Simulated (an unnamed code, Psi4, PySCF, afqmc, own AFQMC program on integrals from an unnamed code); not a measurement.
What PBE cost for SiF2

SiF2 (SMILES F[Si]F) has 3 atoms, and is taken here as neutral and with spin multiplicity 3, which need not be its ground state.

Neighbour distances: Si–F 1.60 Å. Single points, computed with the unnamed code. Settings: unrestricted. Each run used 1 thread of an Arm Neoverse V1.

Method    Basis                     Energy (hartree)  Correlation energy (hartree)  Wall time  Notes
PBE       def2-TZVP (99 functions)  −488.92448        –                             6.0 s
revPBE    def2-TZVP (99 functions)  −489.13026        –                             6.0 s
r²SCAN    def2-TZVP (99 functions)  −489.15801        –                             13 s
HF        def2-TZVP (99 functions)  −487.92623        –                             3.0 s
B3LYP     def2-TZVP (99 functions)  −489.27572        –                             9.3 s
HSE06     def2-TZVP (99 functions)  −488.93341        –                             9.9 s
ωB97M-V   def2-TZVP (99 functions)  −489.18632        –                             56 s
B2PLYP    def2-TZVP (99 functions)  −489.03693        –                             10 s       7 frozen orbitals
MP2       def2-TZVP (99 functions)  −488.49237        −0.56614                      3.3 s      7 frozen orbitals
RPA@PBE   def2-TZVP (99 functions)  −488.75737        −0.87843                      11 s       7 frozen orbitals
CCSD(T)   def2-TZVP (99 functions)  −488.51333        −0.58710                      29 s       7 frozen orbitals
CCSDT     STO-3G (19 functions)     −481.65053        −0.06959                      1.1 s      7 frozen orbitals
CCSDT(Q)  STO-3G (19 functions)     −481.65076        −0.06983                      3.3 s      7 frozen orbitals
CCSDTQ    STO-3G (19 functions)     −481.65063        −0.06970                      73 s       7 frozen orbitals
full CI   STO-3G (19 functions)     −481.65061        –                             0.56 s     7 frozen orbitals

No ratio to PBE/def2-TZVP is drawn for the higher levels, because of different settings or searches for a lower state. MP2/def2-TZVP gives 96 % of the correlation energy of CCSD(T)/def2-TZVP.

The geometry is the same as above. Single points, run with Psi4 1.11. Settings: def2-TZVP (99 functions); unrestricted.

Method      Energy (hartree)  Correlation energy (hartree)  Dipole (D)  Notes
PBE         −488.92448        –                             1.60        also forces
r²SCAN      −489.15800        –                             1.78
HF          −487.92623        –                             2.30
ωB97X-V     −489.13408        –                             1.85
DSD-PBEP86  −488.72949        –                             –           7 frozen orbitals; density fitting for correlation
MP2         −488.49237        −0.56614                      –           7 frozen orbitals
MP3         −488.48855        −0.56232                      –           7 frozen orbitals
CCSD        −488.49641        −0.57018                      –           7 frozen orbitals

No ratio to PBE is drawn for the higher levels, since the runs differ in hardware and settings. MP2 gives 99 % of the correlation energy of CCSD.

Another geometry was used too. Neighbour distances: Si–F 1.63 Å. The geometry need not be a minimum. Single point, computed with afqmc (an in-house AFQMC program). Settings: def2-TZVP (99 functions); unrestricted; 18 correlated electrons; integrals made beforehand. AFQMC/CISD (phaseless, with the CISD trial state; statistical error 0.25 millihartree) result: energy −488.51336 hartree.

Neighbour distances: Si–F 1.60 Å. Single points, computed with PySCF 2.14.0. Settings: def2-TZVP (99 functions); unrestricted. Each one ran with 1 thread of an Arm Neoverse V1.

Method   Energy (hartree)  Correlation energy (hartree)  Dipole (D)  Notes
PBE      −488.92448        –                             1.60
r²SCAN   −489.15801        –                             1.78
B3LYP    −489.27572        –                             1.87
B2PLYP   −489.03693        –                             –           7 frozen orbitals
CCSD(T)  −488.51333        −0.58710                      –           7 frozen orbitals

The AFQMC/CISD/def2-TZVP run was launched with:
    afqmc ham --method phaseless --trial cisd --walkers 1900 --populations 20 --least-time 60 --time-step 0.005 --steps-per-block 50 --equilibration-blocks 28 --max-blocks 4000 --target-error 0.00026 --factor-cut 1e-05 --start spin_pure --seed 8829 --release-times 0.24,0.51,0.99,1.5 --release-step 0.03 --release-every 4 --taylor-order 6

Each time is the wall time of a single run on a shared host, where other jobs can slow it. The unnamed code was a development build of December 2026, and later builds may differ in speed. Unless noted, its times include a search for a lower state from other starts. Results belong to these settings; their convergence is not shown here.
